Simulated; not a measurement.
# How long does r²SCAN take for IrPd3?

The system is a crystal of composition IrPd3. A relaxation of cell and atoms at the r²SCAN level (8 atoms, 8×8×8 k mesh) needed 3.8 min, on 1 thread of an Arm Neoverse V2. Every run below took under five minutes.

Starting cell: 8 atoms, space group Pm-3n, edges of 4.975 Å, angles of 90°, 15.39 Å³ per atom. Relaxations of cell and atoms, run with an electronic-structure code. Settings: an 8×8×8 k mesh; no spin polarisation.

| Method | Basis | Relaxed volume (Å³/atom) | Gap (eV) | Wall time | Hardware |
| --- | --- | --- | --- | --- | --- |
| PBE | PAW, 420 eV | 15.47 | none | 98 s | 1 thread, Arm Neoverse V1 |
| r²SCAN | PAW, 500 eV | 15.09 | none | 3.8 min | 1 thread, Arm Neoverse V2 |

No cost ratio is given, since the runs differ in hardware and settings.

The r²SCAN run was launched with `dft run input.yaml --threads 1 --pin off --max-ram 3072MiB --backend cpu --events-out ev --progress --plain --runs-dir out`.

Times are wall-clock times, each measured once on a shared host, where other jobs can slow it. The program was a development build of December 2026, and later builds may differ in speed. Results belong to these settings; their convergence is not shown here.
